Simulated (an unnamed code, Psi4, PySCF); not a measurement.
# Timings for GaH2SCl3: CCSD(T) and more

GaH2SCl3 (SMILES [SH2+][Ga-]([Cl])([Cl])[Cl]) has 7 atoms, and is taken here as neutral and with spin multiplicity 1. A run at the CCSD(T)/def2-TZVPP level (244 basis functions) took 3.7 min in the unnamed code, on 4 threads of an AMD EPYC 7R43 (Zen 3).

Neighbour distances: Ga–Cl 2.14 to 2.15 Å, Ga–S 2.52 Å, S–H 1.35 Å. Single points, run with the unnamed code. Each one ran with 4 threads of an AMD EPYC 7R43 (Zen 3).

| Method | Basis | Energy (hartree) | Correlation energy (hartree) | HOMO–LUMO gap (eV) | Dipole (D) | Wall time | Notes |
| --- | --- | --- | --- | --- | --- | --- | --- |
| LDA | def2-TZVPP (244 functions) | −3696.22300 | – | 5.20 | – | 1.9 s |  |
| revPBE-D4 | def2-TZVPP (244 functions) | −3704.64021 | – | 5.29 | – | 3.4 s |  |
| B97M-V | def2-TZVPP (244 functions) | −3704.26532 | – | 5.93 | – | 9.5 s |  |
| r²SCAN-D4 | def2-TZVPP (244 functions) | −3704.97047 | – | 5.92 | 4.78 | 6.5 s | also forces |
| HSE06-D4 | def2-TZVPP (244 functions) | −3704.22472 | – | 6.94 | – | 6.0 s |  |
| PBE0-D4 | def2-TZVPP (244 functions) | −3704.25592 | – | 7.73 | – | 5.5 s |  |
| r²SCAN0-D4 | def2-TZVPP (244 functions) | −3704.93233 | – | 8.14 | – | 8.0 s |  |
| B2PLYP | def2-TZVPP (244 functions) | −3704.21099 | – | – | – | 7.5 s | 29 frozen orbitals |
| MP2 | def2-QZVPP (429 functions) | −3702.07997 | −1.29700 | – | – | 28 s | 29 frozen orbitals |
| RPA@PBE | def2-TZVPP (244 functions) | −3702.19513 | −1.58215 | – | – | 6.5 s | 29 frozen orbitals |
| CCSD(T) | def2-TZVPP (244 functions) | −3701.77252 | −1.07831 | – | – | 3.7 min | 29 frozen orbitals |

At the same numerical settings on the same kind of machine, B2PLYP/def2-TZVPP took about 3.9 times as long as LDA/def2-TZVPP, RPA@PBE/def2-TZVPP about 3.4 times and CCSD(T)/def2-TZVPP about 110 times. No ratio to LDA/def2-TZVPP is drawn for r²SCAN-D4/def2-TZVPP or MP2/def2-QZVPP, since the runs differ in settings.

Neighbour distances: Ga–Cl 2.14 to 2.15 Å, Ga–S 2.52 Å, S–H 1.35 Å. Single points, run with PySCF 2.14.0. Settings: density fitting. Hardware for each run: 2 threads of an Intel Xeon Platinum 8488C (Sapphire Rapids).

| Method | Basis | Energy (hartree) | Correlation energy (hartree) | HOMO–LUMO gap (eV) | Dipole (D) | Notes |
| --- | --- | --- | --- | --- | --- | --- |
| PBE-D4 | def2-TZVPP (244 functions) | −3704.06952 | – | 5.29 | 4.65 |  |
| r²SCAN-D4 | def2-TZVPP (244 functions) | −3704.97069 | – | 5.92 | 4.78 |  |
| ωB97M-V | def2-TZVPP (244 functions) | −3704.89900 | – | 12.04 | 4.72 |  |
| PBE-QIDH | def2-TZVPP (244 functions) | −3703.58183 | – | – | – | 29 frozen orbitals |
| MP2 | def2-TZVPP (244 functions) | −3701.66808 | −0.97406 | – | – | 29 frozen orbitals |
| CCSD(T) | def2-TZVP (208 functions) | −3701.75578 | −1.06286 | – | – | 29 frozen orbitals |

Another geometry was used too. Neighbour distances: Ga–Cl 2.14 to 2.15 Å, Ga–S 2.54 Å, S–H 1.35 Å. Single points, computed with Psi4 1.11. Settings: density fitting. Each one ran with 2 threads of an AMD EPYC 7R43 (Zen 3).

| Method | Basis | Energy (hartree) | Correlation energy (hartree) | HOMO–LUMO gap (eV) | Dipole (D) | Notes |
| --- | --- | --- | --- | --- | --- | --- |
| PBE-D4 | def2-TZVPP (244 functions) | −3704.06888 | – | 5.22 | 4.68 |  |
| r²SCAN-D4 | def2-TZVPP (244 functions) | −3704.96943 | – | 5.82 | 4.82 |  |
| B3LYP-D4 | def2-TZVPP (244 functions) | −3705.21609 | – | 7.07 | 4.75 |  |
| MP2 | def2-QZVPP (429 functions) | −3702.07844 | −1.29670 | – | – | 29 frozen orbitals; density fitting for correlation |

No ratio to PBE-D4/def2-TZVPP is drawn for r²SCAN-D4/def2-TZVPP, B3LYP-D4/def2-TZVPP or MP2/def2-QZVPP, since the runs differ in settings.

The CCSD(T)/def2-TZVPP run was launched with `dft run in.yaml --threads 4 --pin off --events-out ev --progress --plain --max-ram 10444MiB`.

Each time is the wall time of a single run on a shared host, where other jobs can slow it. The unnamed code was a development build of December 2026, and later builds may differ in speed. Unless noted, its times include a search for a lower state from other starts. Results belong to these settings; their convergence is not shown here.
